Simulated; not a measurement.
# What PBEsol and HSE06 cost for Mg9Cd7Te16

The system is a periodic cell of composition Mg9Cd7Te16. A run at the HSE06 level (64 atoms, 1×1×1 k mesh) finished in 46 s, on one NVIDIA GB200 GPU and 8 threads of an Arm Neoverse V2. Every run below took under a minute.

Cell: 64 atoms, space group P1, edges of 12.919 Å, angles of 90°, 33.69 Å³ per atom. Single point with forces, populations and analysis of states, run with an electronic-structure code. Settings: plane waves to 420 eV with PAW; a 1×1×1 k mesh; no spin polarisation. HSE06 took 46 s on one NVIDIA GB200 GPU and 8 threads of an Arm Neoverse V2. Result: gap 2.51 eV, largest force 0.148 eV/Å.

Starting cell: 64 atoms, space group P1, edges of 12.922 Å, angles of 90°, 33.71 Å³ per atom. Relaxation of the atoms and part of the cell, computed with an electronic-structure code. Further output: populations. Settings: plane waves to 420 eV with PAW; a 1×1×1 shifted k mesh; no spin polarisation; symmetry off. PBEsol took 5.3 s on one NVIDIA GB200 GPU and 8 threads of an Arm Neoverse V2. Result: relaxed volume 33.69 Å³/atom, gap 2.31 eV.

The HSE06 run was launched with `dft run in.yaml --threads 8 --pin off --max-ram 118750MiB --runs-dir r --events-out ev --progress --plain --backend cuda --devices 0, --max-vram 170GiB`.

Times are wall-clock times, each measured once on a shared host, where other jobs can slow it. Other jobs may have used the GPU too. The times of the program are those of a development build of December 2026. Gaps are read on the k mesh, which can miss the band edges. Results belong to these settings; their convergence is not shown here.
